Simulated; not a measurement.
# Timings for In2H6S2: r²SCAN and PBE0

In2H6S2 has 10 atoms, and is taken here as neutral and with spin multiplicity 3, which need not be its ground state. A run at the PBE0/def2-TZVPD level (258 basis functions) finished in 2.4 min, on 2 threads of an Intel Xeon Platinum 8488C (Sapphire Rapids). Every run below took under five minutes.

Neighbour distances: In–S 2.62 Å, In–H 1.71 to 1.72 Å, S–H 1.35 Å. Single point, run with an electronic-structure code. Settings: def2-TZVPD (258 functions); unrestricted; core potential. PBE0 took 2.4 min on 2 threads of an Intel Xeon Platinum 8488C (Sapphire Rapids). Result: energy −1179.86754 hartree.

Another geometry was used too. Neighbour distances: In–S 2.58 to 2.59 Å, In–H 1.69 to 1.70 Å, S–H 1.34 Å. Single point, computed with an electronic-structure code. Settings: def2-SVP (118 functions); unrestricted; no search from other starts; core potential. r²SCAN-D4 took 5.7 s on 2 threads of an Intel Xeon Platinum 8488C (Sapphire Rapids). Result: energy −1179.94536 hartree.

The PBE0/def2-TZVPD run was launched with `dft run input.yaml --threads 2 --pin off --max-ram 5220MiB --events-out events.jsonl --progress --plain --runs-dir runs`.

Times are wall-clock times, each measured once on a host shared with other jobs, which makes it rough. The program was a development build of December 2026, and later builds may differ in speed. Unless noted, its times include a search for a lower state from other starts. Results belong to these settings; their convergence is not shown here.
